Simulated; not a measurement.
C2H5K at 2 levels of theory: results, times and hardware

C2H5K (SMILES [CH2+][K-][CH3]) has 8 atoms, and is taken here as neutral and with spin multiplicity 1. A run at the r²SCAN-D4/def2-SVP level (77 basis functions) finished in 3.3 s, on 2 threads of an Intel Xeon at 2.5 GHz (Skylake/Cascade Lake). Every run below took under ten seconds.

Neighbour distances: K–C 2.80 to 2.89 Å, C–H 1.08 to 1.10 Å. Single points, run with an electronic-structure code. Hardware for each run: 2 threads of an Intel Xeon at 2.5 GHz (Skylake/Cascade Lake).

Method     Basis                    Energy (hartree)  Wall time  Notes
r²SCAN-D4  def2-SVP (77 functions)  −678.72015        3.3 s      no search from other starts
HF         STO-3G (28 functions)    −670.55241        0.39 s

No cost ratio is given, since the runs differ in settings.

The r²SCAN-D4/def2-SVP run was launched with:
    dft run input.yaml --threads 2 --pin off --max-ram 4350MiB --events-out events.jsonl --progress --plain --runs-dir runs

Each time is the wall time of a single run on a host shared with other jobs, which makes it rough. The times of the program are those of a development build of December 2026. Unless noted, its times include a search for a lower state from other starts. The results hold for the settings shown, and need not be converged.
